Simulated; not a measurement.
# Timings for AcBr2: LDA, r²SCAN and more

The system is a crystal of composition AcBr2. A run at the r²SCAN level (3 atoms, 10×10×10 k mesh) needed 58 s, on 2 threads of an Intel Xeon Platinum 8259CL (Cascade Lake). Every run below took under a minute.

Cell: 3 atoms, space group R-3m, edges of 10.382 Å, angles of 23.2°, 50.75 Å³ per atom. Single points with forces, stress and populations, computed with an electronic-structure code. Settings: plane waves to 600 eV with PAW; a 10×10×10 k mesh; no spin polarisation. Hardware for each run: 2 threads of an Intel Xeon Platinum 8259CL (Cascade Lake).
- LDA: 35 s; no gap, pressure −2.0 GPa, largest force 0.435 eV/Å
- PBEsol: 36 s; no gap, pressure −1.2 GPa, largest force 0.268 eV/Å
- r²SCAN (also fields on a grid): 58 s; no gap, pressure −0.1 GPa, largest force 0.058 eV/Å

No ratio to LDA is drawn for r²SCAN, since the runs differ in settings.

The r²SCAN run was launched with `dft run input.yaml --threads 2 --pin off --max-ram 3072MiB --backend cpu --events-out ev --progress --plain --runs-dir out`.

Times are wall-clock times, each measured once on a shared host, where other jobs can slow it. The times of the program are those of a development build of December 2026. Results belong to these settings; their convergence is not shown here.
